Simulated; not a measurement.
# Timings for C4H3FO2S: r²SCAN, CCSD(T) and more

C4H3FO2S (SMILES O=C1OC=CSC1F) has 11 atoms, and is taken here as neutral and with spin multiplicity 1. A run at the CCSD(T)/def2-SVP level (131 basis functions) needed 30 s, on 4 threads of an Arm Neoverse V1.

Neighbour distances include: C–S 1.75 to 1.84 Å, C–F 1.35 Å, C–O 1.19 to 1.37 Å, C–C 1.34 to 1.53 Å. Single points, computed with an electronic-structure code. Each one ran with 4 threads of an Arm Neoverse V1.
- MP2 (def2-TZVPP, 301 functions; 12 frozen orbitals): 13 s; energy −801.54904 hartree, correlation energy −1.49949 hartree
- CCSD(T) (def2-SVP, 131 functions; 12 frozen orbitals): 30 s; energy −800.69284 hartree, correlation energy −1.26761 hartree

No cost ratio is given, since the runs differ in settings.

Another geometry was used too. Neighbour distances include: C–S 1.75 to 1.84 Å, C–F 1.35 Å, C–O 1.19 to 1.37 Å, C–C 1.33 to 1.53 Å. Single point, run with an electronic-structure code. Settings: def2-SVP (131 functions); no search from other starts. r²SCAN-D4 took 2.4 s on 4 threads of an Arm Neoverse V1. Result: energy −802.02049 hartree.

The CCSD(T)/def2-SVP run was launched with `dft run input.yaml --threads 4 --pin off --max-ram 7830MiB --events-out events.jsonl --progress --plain --runs-dir runs`.

Times are wall-clock times, each measured once on a host shared with other jobs, which makes it rough. The program was a development build of December 2026, and later builds may differ in speed. Unless noted, its times include a search for a lower state from other starts. The results hold for the settings shown, and need not be converged.
